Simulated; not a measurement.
# What r²SCAN and MP2 cost for AlSiHO3

AlSiHO3 has 6 atoms, and is taken here as neutral and with spin multiplicity 1. A run at the MP2/def2-TZVPP level (191 basis functions) took 12 s, on 1 thread of an AMD EPYC (Zen 3). Every run below took under a minute.

Neighbour distances: Al–Si 2.42 Å, Si–O 1.52 to 1.68 Å, Al–O 1.76 Å, Al–H 1.55 Å. Single points, computed with an electronic-structure code. Hardware for each run: 1 thread of an AMD EPYC (Zen 3).
- PBE0 (def2-TZVPD, 215 functions; also forces): 29 s; energy −758.01624 hartree, HOMO–LUMO gap 6.40 eV, dipole 6.24 D
- MP2 (def2-TZVPP, 191 functions; 13 frozen orbitals): 12 s; energy −757.20237 hartree, correlation energy −0.88327 hartree
- CCSD(T) (def2-SVP, 83 functions; 13 frozen orbitals): 12 s; energy −756.54320 hartree, correlation energy −0.72556 hartree

No ratio to PBE0/def2-TZVPD is drawn for MP2/def2-TZVPP or CCSD(T)/def2-SVP, since the runs differ in settings.

Another geometry was used too. Neighbour distances: Al–Si 2.41 Å, Si–O 1.50 to 1.66 Å, Al–O 1.75 to 1.76 Å, Al–H 1.48 Å. Single point, computed with an electronic-structure code. Settings: def2-SVP (83 functions); no search from other starts. r²SCAN-D4 took 4.8 s on 1 thread of an AMD EPYC (Zen 3). Result: energy −757.84464 hartree, HOMO–LUMO gap 4.99 eV.

The MP2/def2-TZVPP run was launched with `dft run input.yaml --threads 1 --pin off --max-ram 2610MiB --events-out events.jsonl --progress --plain --runs-dir runs`.

Each time is the wall time of a single run on a shared host, where other jobs can slow it. The times of the program are those of a development build of December 2026. Unless noted, its times include a search for a lower state from other starts. Results belong to these settings; their convergence is not shown here.
